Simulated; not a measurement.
# The cost of calculations on AlSi2NH8S

AlSi2NH8S (SMILES [SiH3][N]([SiH3])[AlH][SH]) has 13 atoms, and is taken here as neutral and with spin multiplicity 1. A run at the CCSD(T)/def2-TZVPP level (311 basis functions) finished in 3.4 min, on 4 threads of an AMD EPYC 9R45 (Zen 5).

Neighbour distances include: Al–S 2.18 Å, Si–N 1.74 Å, Al–N 1.79 Å, S–H 1.34 Å. Single points, run with an electronic-structure code. Each run used 4 threads of an AMD EPYC 9R45 (Zen 5).

| Method | Basis | Energy (hartree) | Correlation energy (hartree) | HOMO–LUMO gap (eV) | Dipole (D) | Wall time | Notes |
| --- | --- | --- | --- | --- | --- | --- | --- |
| LDA | def2-TZVPP (311 functions) | −1274.09001 | – | 4.73 | – | 0.85 s |  |
| BLYP-D4 | def2-TZVPP (311 functions) | −1279.33613 | – | 4.83 | – | 1.2 s |  |
| B97M-V | def2-TZVPP (311 functions) | −1279.03760 | – | 5.38 | – | 4.2 s |  |
| r²SCAN-D4 | def2-TZVPP (311 functions) | −1279.21253 | – | 5.46 | 0.84 | 2.7 s | also forces |
| HSE06-D4 | def2-TZVPP (311 functions) | −1278.75801 | – | 6.07 | – | 2.3 s |  |
| PBE0-D4 | def2-TZVPP (311 functions) | −1278.78891 | – | 6.84 | – | 2.1 s |  |
| ωB97X-V | def2-TZVPP (311 functions) | −1279.14333 | – | 11.05 | – | 4.7 s |  |
| B2PLYP | def2-TZVPP (311 functions) | −1278.81683 | – | – | – | 3.5 s | 21 frozen orbitals |
| MP2 | def2-QZVPP (577 functions) | −1277.43318 | −0.77483 | – | – | 14 s | 21 frozen orbitals |
| RPA@PBE | def2-TZVPP (311 functions) | −1277.84696 | −1.30382 | – | – | 3.3 s | 21 frozen orbitals |
| CCSD(T) | def2-TZVPP (311 functions) | −1277.43993 | −0.82159 | – | – | 3.4 min | 21 frozen orbitals |

With matching settings and hardware, B2PLYP/def2-TZVPP took about 2.8 times as long as BLYP-D4/def2-TZVPP, RPA@PBE/def2-TZVPP about 2.6 times and CCSD(T)/def2-TZVPP about 160 times. No ratio to BLYP-D4/def2-TZVPP is drawn for r²SCAN-D4/def2-TZVPP or MP2/def2-QZVPP, since the runs differ in settings.

The CCSD(T)/def2-TZVPP run was launched with `dft run in.yaml --threads 4 --pin off --events-out ev --progress --plain --max-ram 10444MiB`.

Each time is the wall time of a single run on a shared host, where other jobs can slow it. The program was a development build of December 2026, and later builds may differ in speed. Unless noted, its times include a search for a lower state from other starts. Results belong to these settings; their convergence is not shown here.
